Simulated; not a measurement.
C2H5F2NO at 11 levels of theory: results, times and hardware

C2H5F2NO (SMILES NC(F)OCF) has 11 atoms, and is taken here as neutral and with spin multiplicity 1. A run at the CCSD(T)/def2-TZVPP level (256 basis functions) finished in 2.9 min, on 4 threads of an Intel Xeon Platinum 8488C (Sapphire Rapids). Every run below took under five minutes.

Neighbour distances include: C–F 1.38 to 1.41 Å, C–O 1.38 Å, C–N 1.39 Å, N–H 1.01 Å. Single points, run with an electronic-structure code. Hardware for each run: 4 threads of an Intel Xeon Platinum 8488C (Sapphire Rapids).

Method      Basis                       Energy (hartree)  Correlation energy (hartree)  HOMO–LUMO gap (eV)  Dipole (D)  Wall time  Notes
BLYP-D4     def2-TZVPP (256 functions)  −408.99394        –                             6.82                –           1.7 s
revPBE-D4   def2-TZVPP (256 functions)  −408.94860        –                             6.96                –           1.6 s
B97M-V      def2-TZVPP (256 functions)  −408.95460        –                             7.76                –           4.7 s
r²SCAN-D4   def2-TZVPP (256 functions)  −408.86855        –                             8.23                1.36        3.0 s      also forces
HSE06-D4    def2-TZVPP (256 functions)  −408.62311        –                             8.67                –           2.5 s
PBE0-D4     def2-TZVPP (256 functions)  −408.64196        –                             9.44                –           2.3 s
r²SCAN0-D4  def2-TZVPP (256 functions)  −408.81439        –                             10.30               –           3.8 s
PBE-QIDH    def2-TZVPP (256 functions)  −408.58349        –                             –                   –           4.3 s      6 frozen orbitals
MP2         def2-QZVPP (492 functions)  −408.41525        −1.38328                      –                   –           23 s       6 frozen orbitals
RPA@PBE     def2-TZVPP (256 functions)  −408.91477        −1.97458                      –                   –           4.4 s      6 frozen orbitals
CCSD(T)     def2-TZVPP (256 functions)  −408.36169        −1.34791                      –                   –           2.9 min    6 frozen orbitals

With matching settings and hardware, PBE-QIDH/def2-TZVPP took about 2.5 times as long as BLYP-D4/def2-TZVPP, RPA@PBE/def2-TZVPP about 2.5 times and CCSD(T)/def2-TZVPP about 100 times. No ratio to BLYP-D4/def2-TZVPP is drawn for r²SCAN-D4/def2-TZVPP or MP2/def2-QZVPP, since the runs differ in settings.

The CCSD(T)/def2-TZVPP run was launched with:
    dft run in.yaml --threads 4 --pin off --events-out ev --progress --plain --max-ram 10444MiB

Times are wall-clock times, each measured once on a host shared with other jobs, which makes it rough. The times of the program are those of a development build of December 2026. Unless noted, its times include a search for a lower state from other starts. Results belong to these settings; their convergence is not shown here.
